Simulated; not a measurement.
# Bi3Te4 at 2 levels of theory: results, times and hardware

The system is a slab of composition Bi3Te4. A relaxation of the atoms at the r²SCAN level (7 atoms, 9×9×1 k mesh) took 4.2 min, on 1 thread of an Intel Xeon 6975P-C (Granite Rapids). Every run below took under five minutes.

Starting cell: 7 atoms, edges of 4.573, 4.573 and 26.200 Å, angles of 90°, 90° and 120°. Relaxation of the atoms, computed with an electronic-structure code. Further output: fields on a grid. Settings: plane waves to 500 eV with PAW; a 9×9×1 k mesh; no spin polarisation. r²SCAN took 4.2 min on 1 thread of an Intel Xeon 6975P-C (Granite Rapids). Result: no gap.

Another structure of this composition, at the start: 7 atoms, edges of 4.598, 4.598 and 26.262 Å, angles of 90°, 90° and 120°. Relaxation of the atoms, computed with an electronic-structure code. Further output: fields on a grid. Settings: plane waves to 420 eV with PAW; a 9×9×1 k mesh; no spin polarisation. PBE took 3.1 min on 1 thread of an Arm Neoverse V2. Result: no gap.

The r²SCAN run was launched with `dft run input.yaml --threads 1 --pin off --max-ram 2560MiB --backend cpu --events-out ev --progress --plain --runs-dir out`.

Each time is the wall time of a single run on a shared host, where other jobs can slow it. The program was a development build of December 2026, and later builds may differ in speed. Results belong to these settings; their convergence is not shown here.
